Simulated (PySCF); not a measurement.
# C6H7BOS2 at 2 levels of theory: results, times and hardware

C6H7BOS2 (SMILES B1SCC(c2ccco2)S1) has 17 atoms, and is taken here as neutral and with spin multiplicity 1. An NMR calculation at the B3LYP/pcSseg-1 level (219 basis functions) took 40 s in PySCF, on 1 thread of an Arm Neoverse V2. Every run below took under a minute.

Neighbour distances include: C–S 1.83 to 1.86 Å, B–S 1.78 to 1.79 Å, C–O 1.35 Å, C–C 1.36 to 1.52 Å. NMR calculations, computed with PySCF 2.14.0 (with in-house routines). Settings: pcSseg-1 (219 functions); density fitting. Each run used 1 thread of an Arm Neoverse V2.

| Method | Mean C shielding (ppm) | Mean H shielding (ppm) | HOMO–LUMO gap (eV) | Wall time | Notes |
| --- | --- | --- | --- | --- | --- |
| B3LYP | 72.5 | 26.03 | 5.61 | 40 s |  |
| PBE0 | 78.4 | 25.55 | 5.81 | 41 s | continuum solvent, water |

No ratio is drawn from the two times, since the runs differ in settings.

Each time is the wall time of a single run on a shared host, where other jobs can slow it. Results belong to these settings; their convergence is not shown here.
